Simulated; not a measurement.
Al2H2SF2: results and run times by method

Al2H2SF2 has 7 atoms, and is taken here as neutral and with spin multiplicity 1. A run at the CCSD(T)/def2-TZVPP level (216 basis functions) needed 2.0 min, on 2 threads of an Arm Neoverse V1. Every run below took under five minutes.

Neighbour distances: Al–S 2.09 to 2.31 Å, Al–Al 2.76 Å, Al–F 1.63 to 1.99 Å, Al–H 1.58 Å. Single points, run with an electronic-structure code. Each one ran with 2 threads of an Arm Neoverse V1.

Method     Basis                       Energy (hartree)  Correlation energy (hartree)  HOMO–LUMO gap (eV)  Dipole (D)  Wall time  Notes
LDA        def2-TZVPP (216 functions)  −1079.54986       –                             3.94                –           1.9 s
revPBE-D4  def2-TZVPP (216 functions)  −1084.05740       –                             4.24                –           3.1 s
B97M-V     def2-TZVPP (216 functions)  −1084.01911       –                             4.68                –           12 s
r²SCAN-D4  def2-TZVPP (216 functions)  −1084.14486       –                             4.84                1.20        8.0 s      also forces
HF         def2-SVPD (137 functions)   −1081.23834       –                             –                   1.22        1.9 s      also forces
HSE06-D4   def2-TZVPP (216 functions)  −1083.71728       –                             5.40                –           6.0 s
LC-ωPBE    def2-TZVPP (216 functions)  −1083.90969       –                             11.00               –           4.1 s
PBE0-D4    def2-TZVPP (216 functions)  −1083.74512       –                             6.17                –           4.7 s
PBE-QIDH   def2-TZVPP (216 functions)  −1083.46185       –                             –                   –           8.5 s      17 frozen orbitals
MP2        def2-QZVPP (384 functions)  −1082.71882       −0.90455                      –                   –           22 s       17 frozen orbitals
RPA@PBE    def2-TZVPP (216 functions)  −1083.02575       −1.31443                      –                   –           7.0 s      17 frozen orbitals
CCSD(T)    def2-TZVPP (216 functions)  −1082.66250       −0.88401                      –                   –           2.0 min    17 frozen orbitals

At the same numerical settings on the same kind of machine, PBE-QIDH/def2-TZVPP took about 4.6 times as long as LDA/def2-TZVPP, RPA@PBE/def2-TZVPP about 3.8 times and CCSD(T)/def2-TZVPP about 66 times. No ratio to LDA/def2-TZVPP is drawn for r²SCAN-D4/def2-TZVPP or MP2/def2-QZVPP, since the runs differ in settings.

The CCSD(T)/def2-TZVPP run was launched with:
    dft run in.yaml --threads 2 --pin off --events-out ev --progress --plain --max-ram 4352MiB

Each time is the wall time of a single run on a host shared with other jobs, which makes it rough. The program was a development build of December 2026, and later builds may differ in speed. Unless noted, its times include a search for a lower state from other starts. Results belong to these settings; their convergence is not shown here.
